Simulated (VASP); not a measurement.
# MgZr at 2 levels of theory: results, times and hardware

The system is a crystal of composition MgZr. A run at the r²SCAN level (4 atoms, 4×4×4 k mesh) finished in 3.1 min in VASP, with 1 MPI rank on an AMD EPYC 7R13 (Zen 3).

Cell: 4 atoms, space group Pmma, edges of 5.109, 3.265 and 5.320 Å, angles of 90°, 22.19 Å³ per atom. Single points with forces and stress, computed with VASP 6.6.1. Settings: plane waves to 520 eV with PAW (Mg, Zr_sv); no spin polarisation.
- PBE (4×6×4 mesh; also fields on a grid): 65 s with 1 MPI rank on an Intel Xeon Platinum 8488C (Sapphire Rapids); no gap, pressure −0.3 GPa, largest force 0.060 eV/Å
- r²SCAN (4×4×4 mesh): 3.1 min with 1 MPI rank on an AMD EPYC 7R13 (Zen 3); no gap, pressure −0.4 GPa, largest force 0.162 eV/Å

No ratio is drawn from the two times, since the runs differ in hardware and settings. The time of r²SCAN includes a first step with PBE, which took 41 s.

Each step of the r²SCAN run was launched with `mpirun -np 1 vasp_std > vasp.out`.

Each time is the wall time of a single run on a host shared with other jobs, which makes it rough. The 4×4×4 mesh is coarse, and a denser one would cost more. Results belong to these settings; their convergence is not shown here.
